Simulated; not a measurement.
C3H2Ca at 2 levels of theory: results, times and hardware

C3H2Ca (SMILES [CH]1=[C]2[CH+][Ca-]12) has 6 atoms, and is taken here as neutral and with spin multiplicity 3, which need not be its ground state. A run at the r²SCAN-D4/def2-SVP level (76 basis functions) finished in 5.1 s, on 1 thread of an Arm Neoverse V1. Every run below took under ten seconds.

Neighbour distances: Ca–C 2.37 to 2.88 Å, C–C 1.26 to 1.33 Å, C–H 1.06 to 1.08 Å. Single points, computed with an electronic-structure code. Settings: unrestricted. Each one ran with 1 thread of an Arm Neoverse V1.

Method     Basis                    Energy (hartree)  Wall time  Notes
r²SCAN-D4  def2-SVP (76 functions)  −792.70174        5.1 s      no search from other starts
HF         STO-3G (30 functions)    −783.16755        0.54 s

No ratio is drawn from the two times, since the runs differ in settings. ⟨S²⟩ of the unrestricted determinant reaches 2.42, against 2.00 for a pure spin state.

The r²SCAN-D4/def2-SVP run was launched with:
    dft run input.yaml --threads 1 --pin off --max-ram 2610MiB --events-out events.jsonl --progress --plain --runs-dir runs

Times are wall-clock times, each measured once on a host shared with other jobs, which makes it rough. The program was a development build of December 2026, and later builds may differ in speed. Unless noted, its times include a search for a lower state from other starts. The results hold for the settings shown, and need not be converged.
